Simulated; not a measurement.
# Zn27Se26Br: results and run times by method

The system is a supercell of composition Zn27Se26Br with a charge of +1 per cell. A run at the r²SCAN level (54 atoms, 2×2×2 k mesh) needed 1.9 min, on 4 threads of an Intel Xeon Platinum 8488C (Sapphire Rapids). Every run below took under five minutes.

Starting cell: 54 atoms, edges of 12.023 Å, angles of 60°, 22.76 Å³ per atom. Relaxation of the atoms, run with an electronic-structure code. Further output: populations and field gradients. Settings: plane waves to 420 eV with PAW; a 3×3×3 k mesh; no spin polarisation. PBE took 3.1 min on 4 threads of an Intel Xeon 6975P-C (Granite Rapids). Result: gap 1.29 eV.

Cell: 54 atoms, edges of 12.023 Å, angles of 60°, 22.76 Å³ per atom. Its atoms' positions may differ from those above. Single point with forces, stress, populations and field gradients, computed with an electronic-structure code. Settings: plane waves to 500 eV with PAW; a 2×2×2 k mesh; no spin polarisation. r²SCAN took 1.9 min on 4 threads of an Intel Xeon Platinum 8488C (Sapphire Rapids). Result: gap 1.86 eV, largest force 0.049 eV/Å.

The r²SCAN run was launched with `dft run input.yaml --threads 4 --pin off --max-ram 8192MiB --backend cpu --events-out ev --progress --plain --runs-dir out`.

Times are wall-clock times, each measured once on a host shared with other jobs, which makes it rough. The times of the program are those of a development build of December 2026. Gaps lie between the cell's highest filled and lowest empty level on the k mesh. The results hold for the settings shown, and need not be converged.
